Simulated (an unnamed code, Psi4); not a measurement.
BNH2O: results and run times by method

BNH2O has 5 atoms, and is taken here with a charge of +1 and with spin multiplicity 2.

Neighbour distances: N–O 1.19 Å, B–N 1.29 Å, B–H 1.17 Å. Single points, run with the unnamed code. Settings: STO-3G (17 functions); unrestricted. Each one ran with 1 thread of an Arm Neoverse V1.

Method    Energy (hartree)  Correlation energy (hartree)  Wall time  Notes
PBE       −153.40107        –                             1.6 s
revPBE    −153.55447        –                             1.6 s
r²SCAN    −153.51269        –                             4.2 s
HF        −152.76774        –                             0.16 s
B3LYP     −153.56173        –                             1.9 s
HSE06     −153.40194        –                             2.3 s
PBE0      −153.40890        –                             1.8 s
B2PLYP    −153.35870        –                             2.0 s      3 frozen orbitals
MP2       −152.91294        −0.14519                      0.16 s     3 frozen orbitals
RPA@PBE   −153.05222        −0.32335                      1.8 s      3 frozen orbitals
CCSD(T)   −152.96403        −0.19629                      0.32 s     3 frozen orbitals
CCSDT     −152.96613        −0.19839                      1.4 s      3 frozen orbitals
CCSDT(Q)  −152.96765        −0.19990                      1.8 s      3 frozen orbitals
CCSDTQ    −152.96786        −0.20012                      79 s       3 frozen orbitals
full CI   −152.96799        –                             3.0 min    3 frozen orbitals

No ratio to PBE is drawn for the higher levels, because of different settings or searches for a lower state. ⟨S²⟩ of the unrestricted determinant reaches 0.95, against 0.75 for a pure spin state. CCSDTQ lies 3.83 millihartree below CCSD(T). The T1 diagnostic reaches 0.058, so coupled cluster is less dependable here than usual.

The geometry is the same as above. Single points, run with Psi4 1.11. Settings: aug-cc-pVDZ (87 functions); unrestricted.

Method      Energy (hartree)  Correlation energy (hartree)  Notes
HF          −154.74087        –                             also forces
ωB97X-V     −155.54168        –
DSD-PBEP86  −155.29159        –                             3 frozen orbitals; density fitting for correlation
MP2         −155.15559        −0.41472                      3 frozen orbitals
MP3         −155.16645        −0.42557                      3 frozen orbitals
CCSD        −155.18895        −0.44808                      3 frozen orbitals

No ratio to HF is drawn for the higher levels, since the runs differ in hardware or settings. MP2 gives 93 % of the correlation energy of CCSD. The T1 diagnostic reaches 0.066, so coupled cluster is less dependable here than usual.

The CCSD/aug-cc-pVDZ run was launched with:
    python run.py

Each time is the wall time of a single run on a shared host, where other jobs can slow it. The times of the unnamed code are those of a development build of December 2026. Unless noted, its times include a search for a lower state from other starts. Results belong to these settings; their convergence is not shown here.
